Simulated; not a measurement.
# How long does CCSD(T) take for C2H2In?

C2H2In has 5 atoms, and is taken here as neutral and with spin multiplicity 2. A run at the CCSD(T)/def2-TZVPP level (140 basis functions) finished in 70 s, on 2 threads of an Arm Neoverse V2. Every run below took under five minutes.

Neighbour distances: In–C 2.12 Å, C–C 1.21 Å, In–H 1.75 Å, C–H 1.07 Å. Single points, run with an electronic-structure code. Settings: def2-TZVPP (140 functions); unrestricted; core potential. Each one ran with 2 threads of an Arm Neoverse V2.

| Method | Energy (hartree) | Correlation energy (hartree) | Wall time | Notes |
| --- | --- | --- | --- | --- |
| PBE-D4 | −267.36210 | – | 2.1 s |  |
| r²SCAN-D4 | −267.48530 | – | 5.5 s |  |
| B3LYP-D4 | −267.54047 | – | 2.9 s |  |
| PBE0-D4 | −267.36409 | – | 3.0 s |  |
| ωB97M-V | −267.37783 | – | 10 s |  |
| CCSD(T) | −266.64280 | −0.59813 | 70 s | 6 frozen orbitals |

No ratio to PBE-D4 is drawn for the higher levels, because of different settings or searches for a lower state.

Neighbour distances at the start: In–C 2.15 Å, C–C 1.24 Å, In–H 1.79 Å, C–H 1.08 Å. Geometry optimisations, run with an electronic-structure code. Settings: def2-TZVP (124 functions); unrestricted; core potential.

| Method | Energy (hartree) | Dipole (D) | Wall time | Hardware |
| --- | --- | --- | --- | --- |
| r²SCAN-D4 | −267.48467 | 0.59 | 2.0 min | 1 thread, Intel Xeon at 2.5 GHz (Skylake/Cascade Lake) |
| PBE0-D4 | −267.36352 | 0.59 | 16 s | 1 thread, AMD EPYC 9R45 (Zen 5) |

No cost ratio is given, since the runs differ in hardware.

Another geometry was used too. Neighbour distances: In–C 2.14 Å, C–C 1.23 Å, In–H 1.76 Å, C–H 1.08 Å. Single points, run with an electronic-structure code. Settings: def2-TZVP (124 functions); unrestricted; core potential. Each one ran with 1 thread of an Arm Neoverse V2.

| Method | Energy (hartree) | Correlation energy (hartree) | Wall time | Notes |
| --- | --- | --- | --- | --- |
| PBE | −267.35855 | – | 4.2 s |  |
| HF | −266.04249 | – | 7.2 s |  |
| MP2 | −266.60194 | −0.55944 | 6.6 s | 6 frozen orbitals |

No ratio to PBE is drawn for MP2, because of searches for a lower state.

The CCSD(T)/def2-TZVPP run was launched with `dft run in.yaml --threads 2 --pin off --events-out ev --progress --plain --max-ram 4352MiB`.

Times are wall-clock times, each measured once on a shared host, where other jobs can slow it. The program was a development build of December 2026, and later builds may differ in speed. Unless noted, its times include a search for a lower state from other starts. The results hold for the settings shown, and need not be converged.
